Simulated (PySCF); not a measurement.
# C7H11N at 2 levels of theory: results, times and hardware

C7H11N has 19 atoms, and is taken here as neutral and with spin multiplicity 1. An NMR calculation at the B3LYP/pcSseg-1 level (191 basis functions) took 33 s in PySCF, on 1 thread of an Intel Xeon Platinum 8488C (Sapphire Rapids).

Neighbour distances: C–N 1.26 Å, C–C 1.48 to 1.87 Å, N–H 1.02 Å, C–H 1.09 Å. NMR calculations, run with PySCF 2.14.0 (with in-house routines). Settings: pcSseg-1 (191 functions); density fitting. Each one ran with 1 thread of an Intel Xeon Platinum 8488C (Sapphire Rapids).
- B3LYP: 33 s; mean C shielding 119.2 ppm, mean H shielding 28.92 ppm, HOMO–LUMO gap 6.49 eV
- PBE0 (also field gradients): 28 s; mean C shielding 125.1 ppm, mean H shielding 28.77 ppm, HOMO–LUMO gap 6.97 eV

No ratio is drawn from the two times, since the runs differ in settings.

Times are wall-clock times, each measured once on a shared host, where other jobs can slow it. Results belong to these settings; their convergence is not shown here.
